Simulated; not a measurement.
Timings for CH3Cl3Ti: BLYP, CCSD(T) and more

CH3Cl3Ti (SMILES [CH3][Ti]([Cl])([Cl])[Cl]) has 8 atoms, and is taken here as neutral and with spin multiplicity 1. A run at the CCSD(T)/def2-TZVPP level (263 basis functions) took 3.6 min, on 4 threads of an AMD EPYC 7R43 (Zen 3). Every run below took under five minutes.

Neighbour distances: Ti–Cl 2.18 Å, Ti–C 2.02 Å, C–H 1.09 Å. Single points, run with an electronic-structure code. Hardware for each run: 4 threads of an AMD EPYC 7R43 (Zen 3).

Method        Basis                       Energy (hartree)  Correlation energy (hartree)  HOMO–LUMO gap (eV)  Dipole (D)  Wall time  Notes
BLYP-D4       def2-TZVPP (263 functions)  −2270.27883       –                             3.32                –           2.5 s
revPBE-D4     def2-TZVPP (263 functions)  −2269.91704       –                             3.34                –           2.4 s
B97M-V        def2-TZVPP (263 functions)  −2269.69099       –                             3.94                –           8.5 s
r²SCAN-D4     def2-TZVPP (263 functions)  −2270.12163       –                             3.75                1.48        6.0 s      also forces
CAM-B3LYP-D4  def2-TZVPP (263 functions)  −2270.29696       –                             8.42                –           5.5 s
HSE06-D4      def2-TZVPP (263 functions)  −2269.51296       –                             5.05                –           4.7 s
PBE0-D4       def2-TZVPP (263 functions)  −2269.54697       –                             5.84                –           4.3 s
B2PLYP        def2-TZVPP (263 functions)  −2269.66056       –                             –                   –           7.0 s      21 frozen orbitals
MP2           def2-QZVPP (450 functions)  −2268.11296       −1.28858                      –                   –           21 s       21 frozen orbitals
RPA@PBE       def2-TZVPP (263 functions)  −2268.56554       −1.90727                      –                   –           5.5 s      21 frozen orbitals
CCSD(T)       def2-TZVPP (263 functions)  −2268.06571       −1.29678                      –                   –           3.6 min    21 frozen orbitals

At the same numerical settings on the same kind of machine, B2PLYP/def2-TZVPP took about 2.9 times as long as BLYP-D4/def2-TZVPP, RPA@PBE/def2-TZVPP about 2.2 times and CCSD(T)/def2-TZVPP about 88 times. No ratio to BLYP-D4/def2-TZVPP is drawn for r²SCAN-D4/def2-TZVPP or MP2/def2-QZVPP, since the runs differ in settings.

The CCSD(T)/def2-TZVPP run was launched with:
    dft run in.yaml --threads 4 --pin off --events-out ev --progress --plain --max-ram 10444MiB

Times are wall-clock times, each measured once on a host shared with other jobs, which makes it rough. The times of the program are those of a development build of December 2026. Unless noted, its times include a search for a lower state from other starts. Results belong to these settings; their convergence is not shown here.
